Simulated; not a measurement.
CH2Al2ClF at 2 levels of theory: results, times and hardware

CH2Al2ClF (SMILES [CH2-][Al+][Al]([F])[Cl]) has 7 atoms, and is taken here as neutral and with spin multiplicity 1. A run at the r²SCAN-D4/def2-SVP level (92 basis functions) took 4.5 s, on 1 thread of an Intel Xeon at 2.5 GHz (Skylake/Cascade Lake). Every run below took under ten seconds.

Neighbour distances include: Al–Cl 2.05 Å, Al–Al 2.56 Å, Al–F 1.72 Å, Al–C 1.88 Å. Single points, computed with an electronic-structure code. Each run used 1 thread of an Intel Xeon at 2.5 GHz (Skylake/Cascade Lake).

Method     Basis                    Energy (hartree)  Wall time  Notes
r²SCAN-D4  def2-SVP (92 functions)  −1083.69738       4.5 s      no search from other starts
HF         STO-3G (39 functions)    −1069.14169       0.94 s

No cost ratio is given, since the runs differ in settings.

The r²SCAN-D4/def2-SVP run was launched with:
    dft run input.yaml --threads 1 --pin off --max-ram 2610MiB --events-out events.jsonl --progress --plain --runs-dir runs

Each time is the wall time of a single run on a shared host, where other jobs can slow it. The program was a development build of December 2026, and later builds may differ in speed. Unless noted, its times include a search for a lower state from other starts. Results belong to these settings; their convergence is not shown here.
